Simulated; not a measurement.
# Timings for NbTe2: PBE, PBE0 and more

NbTe2 has 3 atoms, and is taken here with a charge of −1 and with spin multiplicity 1. A run at the PBE0-D4/def2-TZVPD level (158 basis functions) needed 14 s, on 2 threads of an Arm Neoverse V1, building on an earlier run. Every run below took under a minute.

Neighbour distances: Te–Te 2.72 Å, Nb–Te 2.65 Å. Single points, run with an electronic-structure code. Settings: def2-TZVPD (158 functions); no search from other starts; core potential; started from an earlier run. Each run used 2 threads of an Arm Neoverse V1.

| Method | Energy (hartree) | HOMO–LUMO gap (eV) | Wall time |
| --- | --- | --- | --- |
| PBE-D4 | −593.05849 | – | 5.5 s |
| r²SCAN-D4 | −593.26689 | 0.23 | 23 s |
| PBE0-D4 | −593.04676 | 1.52 | 14 s |

No ratio to PBE-D4 is drawn for r²SCAN-D4 or PBE0-D4, because of a start from an earlier run. The highest filled level lies above zero in at least one run, where the extra charge is then held only by the finite basis.

The PBE0-D4 run was launched with `dft run in.yaml --threads 2 --pin off --events-out ev --progress --plain --max-ram 4352MiB`.

Times are wall-clock times, each measured once on a shared host, where other jobs can slow it. The times of the program are those of a development build of December 2026. Results belong to these settings; their convergence is not shown here.
